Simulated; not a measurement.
# How long does CCSD(T) take for C2H2GaN?

C2H2GaN (SMILES C#C[NH][Ga]) has 6 atoms, and is taken here as neutral and with spin multiplicity 1. A run at the CCSD(T)/def2-TZVP level (153 basis functions) took 32 s, on 2 threads of an Arm Neoverse V1. Every run below took under a minute.

Neighbour distances include: Ga–N 1.94 Å, C–N 1.35 Å, C–C 1.21 Å, N–H 1.01 Å. Single points, run with an electronic-structure code. Each run used 2 threads of an Arm Neoverse V1.

| Method | Basis | Energy (hartree) | Wall time | Notes |
| --- | --- | --- | --- | --- |
| r²SCAN-D4 | def2-SVP (84 functions) | −2056.52406 | 1.3 s | no search from other starts |
| HF | STO-3G (35 functions) | −2030.44858 | 0.40 s |  |

No cost ratio is given, since the runs differ in settings.

Another geometry was used too. Neighbour distances include: Ga–N 1.94 Å, C–N 1.34 Å, C–C 1.22 Å, N–H 1.02 Å. Single point, computed with an electronic-structure code. Settings: def2-TZVP (153 functions). CCSD(T) (12 frozen orbitals) took 32 s on 2 threads of an Arm Neoverse V1. Result: energy −2055.33784 hartree, correlation energy −0.74472 hartree.

The CCSD(T)/def2-TZVP run was launched with `dft run input.yaml --threads 2 --pin off --max-ram 4350MiB --events-out events.jsonl --progress --plain --runs-dir runs`.

Each time is the wall time of a single run on a shared host, where other jobs can slow it. The program was a development build of December 2026, and later builds may differ in speed. Unless noted, its times include a search for a lower state from other starts. Results belong to these settings; their convergence is not shown here.
